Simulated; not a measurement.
# ErCr2Si2: results and run times by method

The system is a crystal of composition ErCr2Si2. A run at the r²SCAN level (5 atoms, 9×9×9 k mesh) finished in 3.8 min, on 4 threads of an AMD EPYC 9R45 (Zen 5). Every run below took under ten minutes.

Cell: 5 atoms, space group I4/mmm, edges of 6.000 Å, angles of 140.9°, 140.9° and 56.5°, 17.05 Å³ per atom. Single points with forces, stress and bands on a path, computed with an electronic-structure code. Settings: all-electron LAPW; a 9×9×9 k mesh; spin-polarised. Each run used 4 threads of an AMD EPYC 9R45 (Zen 5).
- LDA: 8.6 min; no gap, pressure −12.6 GPa, net moment 2.64 μB
- PBEsol: 6.9 min; no gap, pressure −12.0 GPa, net moment 4.51 μB
- r²SCAN: 3.8 min; no gap, pressure 0.1 GPa, net moment 9.02 μB

No ratio to LDA is drawn for r²SCAN, because of possibly different states.

The r²SCAN run was launched with `dft run input.yaml --threads 4 --pin off --max-ram 14336MiB --backend cpu --events-out ev --progress --plain --runs-dir out`.

Times are wall-clock times, each measured once on a host shared with other jobs, which makes it rough. The times of the program are those of a development build of December 2026. With spin, its times can include a search for a lower state. Some runs may not have reached the lowest state. Results belong to these settings; their convergence is not shown here.
